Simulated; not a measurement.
# What PBEsol and HSE06 cost for Ti23VO48

The system is a supercell of composition Ti23VO48 with a charge of −1 per cell. A run at the HSE06 level (72 atoms, 1×1×1 shifted k mesh) needed 31 s, on one NVIDIA GB200 GPU and 8 threads of an Arm Neoverse V2.

Cell: 72 atoms, edges of 9.183, 9.183 and 8.817 Å, angles of 90°, 10.33 Å³ per atom. Single point with forces, populations and analysis of states, computed with an electronic-structure code. Settings: plane waves to 420 eV with PAW; a 1×1×1 shifted k mesh; no spin polarisation; symmetry off. HSE06 took 31 s on one NVIDIA GB200 GPU and 8 threads of an Arm Neoverse V2. Result: gap 0.75 eV, largest force 1.466 eV/Å.

The forces show that the atoms are well away from equilibrium.

Starting cell: 72 atoms, edges of 9.183, 9.183 and 8.817 Å, angles of 90°, 10.33 Å³ per atom. Its atoms' positions may differ from those above. Relaxation of the atoms, run with an electronic-structure code. Further output: populations. Settings: plane waves to 420 eV with PAW; a 1×1×1 shifted k mesh; spin-polarised; symmetry off. PBEsol took 21 s on one NVIDIA GB200 GPU and 8 threads of an Arm Neoverse V2. Result: gap 0.13 eV, net moment 2.00 μB.

The HSE06 run was launched with `dft run in.yaml --threads 8 --pin off --max-ram 118750MiB --runs-dir r --events-out ev --progress --plain --backend cuda --devices 0, --max-vram 170GiB`.

Times are wall-clock times, each measured once on a shared host, where other jobs can slow it. Other jobs may have used the GPU too. The program was a development build of December 2026, and later builds may differ in speed. With spin, its times can include a search for a lower state. Gaps lie between the cell's highest filled and lowest empty level on the k mesh. The 1×1×1 mesh is coarse, and a denser one would cost more. Results belong to these settings; their convergence is not shown here.
